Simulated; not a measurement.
# The cost of calculations on BSi2H6Cl

BSi2H6Cl has 10 atoms, and is taken here with a charge of −1 and with spin multiplicity 2. A run at the PBE0/def2-TZVPD level (223 basis functions) finished in 8.4 s, on 2 threads of an Intel Xeon Platinum 8259CL (Cascade Lake). Every run below took under ten seconds.

Neighbour distances include: Si–Cl 2.10 Å, Si–Si 2.37 Å, B–Si 1.99 Å, Si–H 1.50 to 1.51 Å. Single point, computed with an electronic-structure code. Settings: def2-TZVPD (223 functions); unrestricted; no search from other starts. PBE0 took 8.4 s on 2 threads of an Intel Xeon Platinum 8259CL (Cascade Lake). Result: energy −1067.29230 hartree.

Another geometry was used too. Neighbour distances include: Si–Cl 2.07 Å, Si–Si 2.35 Å, B–Si 1.99 Å, Si–H 1.49 Å. Single point, run with an electronic-structure code. Settings: def2-TZVP (178 functions); unrestricted; density fitting. r²SCAN50 took 9.5 s on 2 threads of an Arm Neoverse V2. Result: energy −1067.60731 hartree.

The PBE0/def2-TZVPD run was launched with `dft run input.yaml --threads 2 --pin off --max-ram 4350MiB --events-out events.jsonl --progress --plain --runs-dir runs`.

Each time is the wall time of a single run on a shared host, where other jobs can slow it. The times of the program are those of a development build of December 2026. Unless noted, its times include a search for a lower state from other starts. Results belong to these settings; their convergence is not shown here.
